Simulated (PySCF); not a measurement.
# Timings for C7H11Yb: BP86 and TPSS

C7H11Yb has 19 atoms, and is taken here as neutral and with spin multiplicity 1. A run at the TPSS level (186 basis functions) needed 25 s in PySCF, on 4 threads of an Arm Neoverse V1, building on an earlier run. Every run below took under a minute.

Neighbour distances: Yb–C 2.35 to 2.65 Å, C–C 1.41 to 1.42 Å, C–H 1.09 to 1.11 Å. Single points with forces, run with PySCF 2.14.0. Settings: Yb lcecp-1-SVP with ECP59, C def2-SVP, H def2-SVP (186 functions); density fitting; 13 f electrons in the core, outside the multiplicity; started from an earlier run. Each one ran with 4 threads of an Arm Neoverse V1.

| Method | Energy (hartree) | HOMO–LUMO gap (eV) | Dipole (D) | Wall time |
| --- | --- | --- | --- | --- |
| BP86 | −312.62721 | 2.61 | 1.12 | 15 s |
| TPSS | −312.64081 | 2.87 | 1.31 | 25 s |

No cost ratio is given, because of a start from an earlier run.

The TPSS run was launched with `OMP_NUM_THREADS=4 python run.py`.

Each time is the wall time of a single run on a host shared with other jobs, which makes it rough. The results hold for the settings shown, and need not be converged.
